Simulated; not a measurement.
Ca2H2O3 at 12 levels of theory: results, times and hardware

Ca2H2O3 has 7 atoms, and is taken here as neutral and with spin multiplicity 1. A run at the CCSD(T)/def2-TZVPP level (193 basis functions) took 93 s, on 4 threads of an Arm Neoverse V2, building on an earlier run. Every run below took under five minutes.

Neighbour distances: Ca–Ca 4.10 Å, Ca–O 2.03 to 2.05 Å, O–H 0.96 Å. Single points, run with an electronic-structure code. Settings: no search from other starts; started from an earlier run. Hardware for each run: 4 threads of an Arm Neoverse V2.

Method     Basis                       Energy (hartree)  Correlation energy (hartree)  HOMO–LUMO gap (eV)  Dipole (D)  Wall time  Notes
LDA        def2-TZVP (177 functions)   −1577.05936       –                             3.20                –           0.80 s
PBE-D4     def2-TZVP (177 functions)   −1581.67348       –                             3.01                0.55        1.6 s      also forces
B97M-V     def2-TZVP (177 functions)   −1581.92283       –                             3.29                –           6.5 s
r²SCAN-D4  def2-TZVP (177 functions)   −1582.16669       –                             3.77                –           3.1 s
HF         def2-TZVP (177 functions)   −1579.53345       –                             9.79                –           1.2 s
HSE06-D4   def2-TZVP (177 functions)   −1581.71803       –                             4.19                –           2.2 s
PBE0-D4    def2-TZVP (177 functions)   −1581.74534       –                             4.92                –           2.1 s
ωB97M-V    def2-TZVP (177 functions)   −1582.21959       –                             8.16                –           7.5 s
PBE-QIDH   def2-TZVP (177 functions)   −1581.50506       –                             –                   –           3.5 s      13 frozen orbitals
MP2        def2-TZVP (177 functions)   −1580.69769       −1.16421                      –                   –           1.8 s      13 frozen orbitals
RPA@PBE    def2-TZVP (177 functions)   −1581.20119       −1.74503                      –                   –           3.5 s      13 frozen orbitals
CCSD(T)    def2-TZVPP (193 functions)  −1580.76366       −1.22744                      –                   –           93 s       13 frozen orbitals

No ratio to PBE-D4/def2-TZVP is drawn for the higher levels, since the runs differ in settings.

The CCSD(T)/def2-TZVPP run was launched with:
    dft run in.yaml --threads 4 --pin off --events-out ev --progress --plain --max-ram 3916MiB

Times are wall-clock times, each measured once on a host shared with other jobs, which makes it rough. The program was a development build of December 2026, and later builds may differ in speed. Results belong to these settings; their convergence is not shown here.
